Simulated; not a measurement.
# How long does CCSDT(Q) take for CHGe?

CHGe has 3 atoms, and is taken here with a charge of +1 and with spin multiplicity 3, which need not be its ground state. A run at the CCSDT(Q)/cc-pVDZ level (46 basis functions) needed 11 s, on 1 thread of an Arm Neoverse V2. Every run below took under a minute.

Neighbour distances: Ge–C 1.99 Å, C–H 1.10 Å. Single points, run with an electronic-structure code. Settings: unrestricted. Hardware for each run: 1 thread of an Arm Neoverse V2.

| Method | Basis | Energy (hartree) | Correlation energy (hartree) | Wall time | Notes |
| --- | --- | --- | --- | --- | --- |
| PBE | cc-pVDZ (46 functions) | −2114.86625 | – | 1.0 s |  |
| r²SCAN | cc-pVDZ (46 functions) | −2115.19289 | – | 2.9 s | also forces |
| HF | cc-pVDZ (46 functions) | −2113.40835 | – | 1.1 s |  |
| B3LYP | cc-pVDZ (46 functions) | −2115.28034 | – | 1.4 s |  |
| r²SCANh | cc-pVDZ (46 functions) | −2115.18342 | – | 3.0 s |  |
| ωB97X-V | cc-pVDZ (46 functions) | −2115.01908 | – | 5.5 s |  |
| B2PLYP | cc-pVDZ (46 functions) | −2114.77637 | – | 2.1 s | 15 frozen orbitals |
| RPA@PBE | cc-pVDZ (46 functions) | −2113.66497 | −0.28858 | 1.6 s | 15 frozen orbitals |
| CCSD(T) | cc-pVDZ (46 functions) | −2113.58079 | −0.17244 | 4.2 s | 15 frozen orbitals; also forces |
| CCSD(T) | aug-cc-pVDZ (68 functions) | −2113.58850 | −0.17737 | 7.0 s | 15 frozen orbitals |
| CCSDT(Q) | cc-pVDZ (46 functions) | −2113.58285 | −0.17449 | 11 s | 15 frozen orbitals |

No ratio to PBE/cc-pVDZ is drawn for the higher levels, because of different settings or searches for a lower state. CCSDT(Q)/cc-pVDZ lies 2.06 millihartree below CCSD(T)/cc-pVDZ. The T1 diagnostic reaches 0.046, so coupled cluster is less dependable here than usual.

The CCSDT(Q)/cc-pVDZ run was launched with `dft run in.yaml --threads 1 --pin off --events-out ev --progress --plain --max-ram 2393MiB`.

Times are wall-clock times, each measured once on a shared host, where other jobs can slow it. The times of the program are those of a development build of December 2026. Unless noted, its times include a search for a lower state from other starts. Results belong to these settings; their convergence is not shown here.
